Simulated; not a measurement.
CH3PSi2 at 2 levels of theory: results, times and hardware

CH3PSi2 (SMILES C=[SiH][Si]#P) has 7 atoms, and is taken here as neutral and with spin multiplicity 1. A run at the r²SCAN-D4/def2-SVP level (83 basis functions) finished in 1.4 s, on 2 threads of an Intel Xeon Platinum 8259CL (Cascade Lake).

Neighbour distances include: Si–P 2.02 Å, Si–Si 2.25 Å, Si–C 1.76 Å, Si–H 1.48 Å. Single points, run with an electronic-structure code. Each run used 2 threads of an Intel Xeon Platinum 8259CL (Cascade Lake).

Method     Basis                    Energy (hartree)  HOMO–LUMO gap (eV)  Wall time  Notes
r²SCAN-D4  def2-SVP (83 functions)  −959.72557        2.24                1.4 s      no search from other starts
HF         STO-3G (35 functions)    −947.03499        –                   0.30 s

No cost ratio is given, since the runs differ in settings.

The r²SCAN-D4/def2-SVP run was launched with:
    dft run input.yaml --threads 2 --pin off --max-ram 4350MiB --events-out events.jsonl --progress --plain --runs-dir runs

Each time is the wall time of a single run on a host shared with other jobs, which makes it rough. The program was a development build of December 2026, and later builds may differ in speed. Unless noted, its times include a search for a lower state from other starts. Results belong to these settings; their convergence is not shown here.
